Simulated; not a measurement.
# What HF and r²SCAN cost for C8H6BF3Se

C8H6BF3Se has 19 atoms, and is taken here as neutral and with spin multiplicity 1. A run at the r²SCAN-D4/def2-SVP level (230 basis functions) needed 4.2 s, on 8 threads of an Intel Xeon Platinum 8259CL (Cascade Lake). Every run below took under ten seconds.

Neighbour distances include: C–Se 1.80 Å, B–Se 2.33 Å, C–F 1.34 Å, B–F 1.35 Å. Single points, computed with an electronic-structure code. Each run used 8 threads of an Intel Xeon Platinum 8259CL (Cascade Lake).

| Method | Basis | Energy (hartree) | HOMO–LUMO gap (eV) | Wall time | Notes |
| --- | --- | --- | --- | --- | --- |
| r²SCAN-D4 | def2-SVP (230 functions) | −3033.44344 | 2.45 | 4.2 s | no search from other starts |
| HF | STO-3G (84 functions) | −2994.88219 | – | 1.2 s |  |

No ratio is drawn from the two times, since the runs differ in settings.

The r²SCAN-D4/def2-SVP run was launched with `dft run input.yaml --threads 8 --pin off --max-ram 13920MiB --events-out events.jsonl --progress --plain --runs-dir runs`.

Times are wall-clock times, each measured once on a host shared with other jobs, which makes it rough. The program was a development build of December 2026, and later builds may differ in speed. Unless noted, its times include a search for a lower state from other starts. Results belong to these settings; their convergence is not shown here.
